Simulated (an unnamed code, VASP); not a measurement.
# KGeF3: results and run times by method

The system is a crystal of composition KGeF3. A run at the HSE06 level (5 atoms, 4×4×4 k mesh) needed 44 s in the unnamed code, on 2 threads of an Arm Neoverse V1.

Cell: 5 atoms, space group Pm-3m, edges of 4.388 Å, angles of 90°, 16.89 Å³ per atom. Single points with forces and stress, computed with the unnamed code. Settings: no spin polarisation.

| Method | Basis | k mesh | Gap (eV) | Pressure (GPa) | Wall time | Hardware | Notes |
| --- | --- | --- | --- | --- | --- | --- | --- |
| PBE | PAW, 420 eV | 6×6×6 | 1.79 | 2.4 | 1.9 s | 2 threads, Arm Neoverse V1 | also bands on a path |
| r²SCAN | PAW, 500 eV | 4×4×4 | 2.04 | 0.1 | 1.2 s | 4 threads, Arm Neoverse V2 |  |
| HSE06 | PAW, 420 eV | 4×4×4 | 2.71 | 1.2 | 44 s | 2 threads, Arm Neoverse V1 | also bands on a path and fields on a grid |

No ratio to PBE is drawn for r²SCAN or HSE06, since the runs differ in hardware or settings.

The cell is the same as above. Single points, computed with VASP 6.6.1. Settings: plane waves to 520 eV with PAW (F, Ge_d, K_sv); no spin polarisation.

| Method | k mesh | Gap (eV) | Pressure (GPa) | Notes |
| --- | --- | --- | --- | --- |
| PBE | 6×6×6 | 1.78 | 2.3 |  |
| r²SCAN | 6×6×6 | 2.03 | −0.2 |  |
| HSE06 | 4×4×4 | 2.69 | 1.3 | PRECFOCK = Fast |

The gap is 0.25 eV wider with r²SCAN than with PBE.

Starting cell: 5 atoms, space group Pm-3m, edges of 4.380 Å, angles of 90°, 16.80 Å³ per atom. Relaxation of cell and atoms, run with the unnamed code. Settings: plane waves to 500 eV with PAW; a 6×6×6 k mesh; no spin polarisation. r²SCAN+rVV10 took 16 s on 2 threads of an Arm Neoverse V2. Result: relaxed volume 16.65 Å³/atom, gap 1.93 eV.

The HSE06 (unnamed code) run was launched with `dft run input.yaml --threads 2 --pin off --max-ram 2211MiB --backend cpu --events-out ev --progress --plain --runs-dir out`.

Times are wall-clock times, each measured once on a shared host, where other jobs can slow it. The times of the unnamed code are those of a development build of December 2026. Gaps are read on the k mesh, which can miss the band edges. The results hold for the settings shown, and need not be converged.
